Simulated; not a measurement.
GeSi2H7 at 4 levels of theory: results, times and hardware

GeSi2H7 (SMILES [SiH3][GeH][SiH3]) has 10 atoms, and is taken here as neutral and with spin multiplicity 2. A run at the CCSD(T)/def2-SVP level (103 basis functions) took 21 s, on 2 threads of an Arm Neoverse V2. Every run below took under a minute.

Neighbour distances: Ge–Si 2.40 Å, Ge–H 1.56 Å, Si–H 1.49 Å. Single points, run with an electronic-structure code. Settings: unrestricted. Each run used 2 threads of an Arm Neoverse V2.

Method   Basis                       Energy (hartree)  Correlation energy (hartree)  Dipole (D)  Wall time  Notes
PBE0     def2-TZVPD (203 functions)  −2659.66456       –                             0.07        12 s       also forces
MP2      def2-TZVPP (230 functions)  −2657.80107       −0.49630                      –           7.5 s      19 frozen orbitals
CCSD(T)  def2-SVP (103 functions)    −2657.32089       −0.48709                      –           21 s       19 frozen orbitals

No ratio to PBE0/def2-TZVPD is drawn for MP2/def2-TZVPP or CCSD(T)/def2-SVP, since the runs differ in settings.

Another geometry was used too. Neighbour distances: Ge–Si 2.38 Å, Ge–H 1.58 Å, Si–H 1.46 to 1.47 Å. Single point, computed with an electronic-structure code. Settings: def2-SVP (103 functions); unrestricted; no search from other starts. r²SCAN-D4 took 3.9 s on 2 threads of an Arm Neoverse V2. Result: energy −2659.64583 hartree.

The CCSD(T)/def2-SVP run was launched with:
    dft run input.yaml --threads 2 --pin off --max-ram 4350MiB --events-out events.jsonl --progress --plain --runs-dir runs

Times are wall-clock times, each measured once on a host shared with other jobs, which makes it rough. The program was a development build of December 2026, and later builds may differ in speed. Unless noted, its times include a search for a lower state from other starts. Results belong to these settings; their convergence is not shown here.
